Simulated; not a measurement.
# CH6AlSi2: results and run times by method

CH6AlSi2 (SMILES [CH2]1[AlH][SiH2][SiH+]1) has 10 atoms, and is taken here with a charge of +1 and with spin multiplicity 1. A run at the r²SCAN-D4/def2-SVP level (98 basis functions) finished in 4.2 s, on 1 thread of an Intel Xeon at 2.7 GHz. Every run below took under ten seconds.

Neighbour distances include: Si–Si 2.50 Å, Al–Si 2.48 Å, Si–C 1.91 Å, Al–C 2.03 Å. Single points, computed with an electronic-structure code. Each one ran with 1 thread of an Intel Xeon at 2.7 GHz.

| Method | Basis | Energy (hartree) | HOMO–LUMO gap (eV) | Wall time | Notes |
| --- | --- | --- | --- | --- | --- |
| r²SCAN-D4 | def2-SVP (98 functions) | −862.40725 | 2.47 | 4.2 s | no search from other starts |
| HF | STO-3G (38 functions) | −850.93896 | – | 0.29 s |  |

No ratio is drawn from the two times, since the runs differ in settings.

The r²SCAN-D4/def2-SVP run was launched with `dft run input.yaml --threads 1 --pin off --max-ram 2610MiB --events-out events.jsonl --progress --plain --runs-dir runs`.

Each time is the wall time of a single run on a shared host, where other jobs can slow it. The times of the program are those of a development build of December 2026. Unless noted, its times include a search for a lower state from other starts. Results belong to these settings; their convergence is not shown here.
